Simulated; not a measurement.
# GdNi2B2C: results and run times by method

The system is a crystal of composition GdNi2B2C. A relaxation of cell and atoms at the r²SCAN level (6 atoms, 12×12×12 k mesh) took 72 s, on 8 threads of an Intel Xeon 6975P-C (Granite Rapids). Every run below took under five minutes.

Starting cell: 6 atoms, space group I4/mmm, edges of 5.756 Å, angles of 143.6°, 143.6° and 52.5°, 11.14 Å³ per atom. Relaxations of cell and atoms, run with an electronic-structure code. Further output: populations and fields on a grid. Settings: a 12×12×12 k mesh; spin-polarised. Each one ran with 8 threads of an Intel Xeon 6975P-C (Granite Rapids).
- PBE (plane waves to 420 eV with PAW): 23 s; relaxed volume 11.04 Å³/atom, no gap, net moment 7.10 μB
- PBEsol (plane waves to 420 eV with PAW): 39 s; relaxed volume 10.66 Å³/atom, no gap, net moment 7.07 μB
- r²SCAN (plane waves to 500 eV with PAW): 72 s; relaxed volume 10.88 Å³/atom, no gap, net moment 7.30 μB

No ratio to PBE is drawn for r²SCAN, since the runs differ in settings.

The r²SCAN run was launched with `dft run input.yaml --threads 8 --pin off --max-ram 14336MiB --backend cpu --events-out ev --progress --plain --runs-dir out`.

Each time is the wall time of a single run on a host shared with other jobs, which makes it rough. The program was a development build of December 2026, and later builds may differ in speed. Some runs may not have reached the lowest state. Results belong to these settings; their convergence is not shown here.
